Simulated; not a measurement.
# The cost of calculations on C3H4FNa

C3H4FNa has 9 atoms, and is taken here as neutral and with spin multiplicity 3, which need not be its ground state. A run at the PBE0/def2-TZVPD level (222 basis functions) finished in 65 s, on 1 thread of an Intel Xeon Platinum 8259CL (Cascade Lake).

Neighbour distances: Na–F 1.95 Å, Na–C 2.69 to 2.72 Å, C–C 1.22 to 1.45 Å, C–H 1.08 to 1.14 Å. Single point, computed with an electronic-structure code. Settings: def2-TZVPD (222 functions); unrestricted. PBE0 took 65 s on 1 thread of an Intel Xeon Platinum 8259CL (Cascade Lake). Result: energy −378.40429 hartree.

Another geometry was used too. Neighbour distances: Na–F 1.75 Å, Na–C 2.55 to 2.61 Å, C–C 1.20 to 1.44 Å, C–H 1.05 to 1.09 Å. Single point, computed with an electronic-structure code. Settings: def2-SVP (91 functions); unrestricted; no search from other starts. r²SCAN-D4 took 9.0 s on 1 thread of an Intel Xeon Platinum 8259CL (Cascade Lake). Result: energy −378.26498 hartree.

The PBE0/def2-TZVPD run was launched with `dft run input.yaml --threads 1 --pin off --max-ram 2610MiB --events-out events.jsonl --progress --plain --runs-dir runs`.

Each time is the wall time of a single run on a shared host, where other jobs can slow it. The program was a development build of December 2026, and later builds may differ in speed. Unless noted, its times include a search for a lower state from other starts. Results belong to these settings; their convergence is not shown here.
